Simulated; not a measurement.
# What PBE and CCSD(T) cost for CH4LiMgO

CH4LiMgO has 8 atoms, and is taken here with a charge of +1 and with spin multiplicity 1. A run at the CCSD(T)/def2-TZVPP level (169 basis functions) took 54 s, on 2 threads of an Arm Neoverse V2. Every run below took under a minute.

Neighbour distances include: Mg–O 1.85 Å, Mg–C 2.09 Å, Li–Mg 2.64 Å, Li–O 1.81 Å. Single points, computed with an electronic-structure code. Settings: def2-TZVPP (169 functions). Hardware for each run: 2 threads of an Arm Neoverse V2.

| Method | Energy (hartree) | Correlation energy (hartree) | HOMO–LUMO gap (eV) | Wall time | Notes |
| --- | --- | --- | --- | --- | --- |
| PBE-D4 | −322.96639 | – | – | 1.9 s |  |
| r²SCAN-D4 | −323.16079 | – | – | 4.1 s |  |
| B3LYP-D4 | −323.29188 | – | – | 2.7 s |  |
| PBE0-D4 | −322.99662 | – | 5.64 | 2.5 s |  |
| ωB97M-V | −323.18465 | – | – | 9.0 s |  |
| CCSD(T) | −322.76386 | −0.71232 | – | 54 s | 3 frozen orbitals |

On like hardware and at like settings, r²SCAN-D4 took about 2.1 times as long as PBE-D4, ωB97M-V about 4.6 times and CCSD(T) about 28 times.

The CCSD(T) run was launched with `dft run in.yaml --threads 2 --pin off --events-out ev --progress --plain --max-ram 4352MiB`.

Times are wall-clock times, each measured once on a shared host, where other jobs can slow it. The times of the program are those of a development build of December 2026. Unless noted, its times include a search for a lower state from other starts. Results belong to these settings; their convergence is not shown here.
